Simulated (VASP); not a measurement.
How long does r²SCAN take for Mg3Ge2?

The system is a crystal of composition Mg3Ge2. A run at the r²SCAN level (5 atoms, 9×9×5 k mesh) took 14 min in VASP, with 1 MPI rank on an AMD EPYC (Zen 5).

Cell: 5 atoms, space group P-3m1, edges of 4.202, 4.202 and 6.642 Å, angles of 90°, 90° and 60°, 20.31 Å³ per atom. Single point with forces and stress, computed with VASP 6.6.1. Settings: plane waves to 520 eV with PAW (Ge_d, Mg); a 5×5×3 k mesh; no spin polarisation. PBE took 20 s with 1 MPI rank on an Intel Xeon 6975P-C (Granite Rapids). Result: no gap, pressure 6.5 GPa, largest force 1.038 eV/Å.

The forces show that the atoms are well away from equilibrium.

Another cell: 5 atoms, space group P-3m1, edges of 4.117, 4.117 and 6.506 Å, angles of 90°, 90° and 60°, 19.10 Å³ per atom. Single point with forces, stress and fields on a grid, run with VASP 6.6.1. Settings: plane waves to 660 eV with PAW (Ge_d, Mg); a 9×9×5 k mesh; no spin polarisation. r²SCAN took 14 min with 1 MPI rank on an AMD EPYC (Zen 5). Result: no gap, pressure 10.1 GPa, largest force 1.140 eV/Å.

The forces show that the atoms are well away from equilibrium. The time of r²SCAN includes a first step with PBE, which took 3.6 min.

Each step of the r²SCAN run was launched with:
    mpirun -np 1 vasp_std > vasp.out

Times are wall-clock times, each measured once on a host shared with other jobs, which makes it rough. Results belong to these settings; their convergence is not shown here.
